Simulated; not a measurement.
# TiW22S48: results and run times by method

The system is a supercell of composition TiW22S48 with a charge of −4 per cell. A run at the HSE06 level (71 atoms, 1×1×1 shifted k mesh) took 16 s, on one NVIDIA H100 GPU and 4 threads of an AMD EPYC 7R13 (Zen 3).

Cell: 71 atoms, edges of 10.833, 10.833 and 12.165 Å, angles of 90°, 90° and 120°, 17.41 Å³ per atom. Single points with forces, computed with an electronic-structure code. Settings: a 1×1×1 shifted k mesh; no spin polarisation. Each run used one NVIDIA H100 GPU and 4 threads of an AMD EPYC 7R13 (Zen 3).
- r²SCAN (plane waves to 500 eV with PAW (an earlier set)): 2.9 s; gap 0.33 eV, largest force 0.302 eV/Å
- HSE06 (plane waves to 420 eV with PAW (an earlier set)): 16 s; largest force 0.531 eV/Å

No ratio is drawn from the two times, since the runs differ in settings. At one k point in this cell, the results of HSE06 may be off.

Times are wall-clock times, each measured once on a host shared with other jobs, which makes it rough. Other jobs may have used the GPU too. The times of the program are those of a development build of December 2026. Gaps lie between the cell's highest filled and lowest empty level on the k mesh. The results hold for the settings shown, and need not be converged.
